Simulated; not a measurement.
# How long does CCSD(T) take for CH2Ge2?

CH2Ge2 has 5 atoms, and is taken here with a charge of +1 and with spin multiplicity 2. A run at the CCSD(T)/def2-SVP level (88 basis functions) took 40 s, on 1 thread of an Arm Neoverse V2.

Neighbour distances: Ge–Ge 2.99 Å, Ge–C 1.98 Å, C–H 1.10 to 1.11 Å. Single points, computed with an electronic-structure code. Settings: unrestricted. Each one ran with 1 thread of an Arm Neoverse V2.
- PBE0 (def2-TZVPD, 163 functions; also forces): 26 s; energy −4192.42431 hartree
- MP2 (def2-TZVPP, 155 functions; 19 frozen orbitals): 30 s; energy −4190.05889 hartree, correlation energy −0.57919 hartree
- CCSD(T) (def2-SVP, 88 functions; 19 frozen orbitals): 40 s; energy −4189.45998 hartree, correlation energy −0.55368 hartree

No ratio to PBE0/def2-TZVPD is drawn for MP2/def2-TZVPP or CCSD(T)/def2-SVP, since the runs differ in settings.

Another geometry was used too. Neighbour distances: Ge–Ge 2.78 Å, Ge–C 2.01 Å, C–H 1.10 Å. Single point, run with an electronic-structure code. Settings: def2-SVP (88 functions); unrestricted; no search from other starts. r²SCAN-D4 took 5.7 s on 1 thread of an Arm Neoverse V2. Result: energy −4192.38544 hartree.

The CCSD(T)/def2-SVP run was launched with `dft run input.yaml --threads 1 --pin off --max-ram 2610MiB --events-out events.jsonl --progress --plain --runs-dir runs`.

Times are wall-clock times, each measured once on a host shared with other jobs, which makes it rough. The program was a development build of December 2026, and later builds may differ in speed. Unless noted, its times include a search for a lower state from other starts. Results belong to these settings; their convergence is not shown here.
